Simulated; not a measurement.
C2H3FN2Si: results and run times by method

C2H3FN2Si (SMILES C=N[SiH](F)C#N) has 9 atoms, and is taken here as neutral and with spin multiplicity 1. A run at the CCSD(T)/def2-TZVPP level (239 basis functions) needed 2.7 min, on 4 threads of an Arm Neoverse V1. Every run below took under five minutes.

Neighbour distances include: Si–F 1.59 Å, Si–N 1.70 Å, Si–C 1.85 Å, C–N 1.15 to 1.26 Å. Single points, computed with an electronic-structure code. Each run used 4 threads of an Arm Neoverse V1.

Method      Basis                       Energy (hartree)  Correlation energy (hartree)  HOMO–LUMO gap (eV)  Dipole (D)  Wall time  Notes
BLYP-D4     def2-TZVPP (239 functions)  −577.00100        –                             3.73                –           2.0 s
revPBE-D4   def2-TZVPP (239 functions)  −576.91004        –                             3.72                –           1.9 s
B97M-V      def2-TZVPP (239 functions)  −576.91358        –                             4.40                –           9.5 s
r²SCAN-D4   def2-TZVPP (239 functions)  −576.86683        –                             4.16                4.23        4.5 s      also forces
HSE06-D4    def2-TZVPP (239 functions)  −576.58110        –                             5.42                –           3.1 s
PBE0-D4     def2-TZVPP (239 functions)  −576.60153        –                             6.22                –           2.7 s
r²SCANh-D4  def2-TZVPP (239 functions)  −576.84760        –                             5.11                –           5.5 s
PBE-QIDH    def2-TZVPP (239 functions)  −576.47265        –                             –                   –           6.0 s      10 frozen orbitals
MP2         def2-QZVPP (445 functions)  −576.10749        −1.12598                      –                   –           22 s       10 frozen orbitals
RPA@PBE     def2-TZVPP (239 functions)  −576.53014        −1.64040                      –                   –           5.5 s      10 frozen orbitals
CCSD(T)     def2-TZVPP (239 functions)  −576.07325        −1.11379                      –                   –           2.7 min    10 frozen orbitals

On like hardware and at like settings, PBE-QIDH/def2-TZVPP took about 3.0 times as long as BLYP-D4/def2-TZVPP, RPA@PBE/def2-TZVPP about 2.7 times and CCSD(T)/def2-TZVPP about 80 times. No ratio to BLYP-D4/def2-TZVPP is drawn for r²SCAN-D4/def2-TZVPP or MP2/def2-QZVPP, since the runs differ in settings.

The CCSD(T)/def2-TZVPP run was launched with:
    dft run in.yaml --threads 4 --pin off --events-out ev --progress --plain --max-ram 10444MiB

Times are wall-clock times, each measured once on a host shared with other jobs, which makes it rough. The program was a development build of December 2026, and later builds may differ in speed. Unless noted, its times include a search for a lower state from other starts. The results hold for the settings shown, and need not be converged.
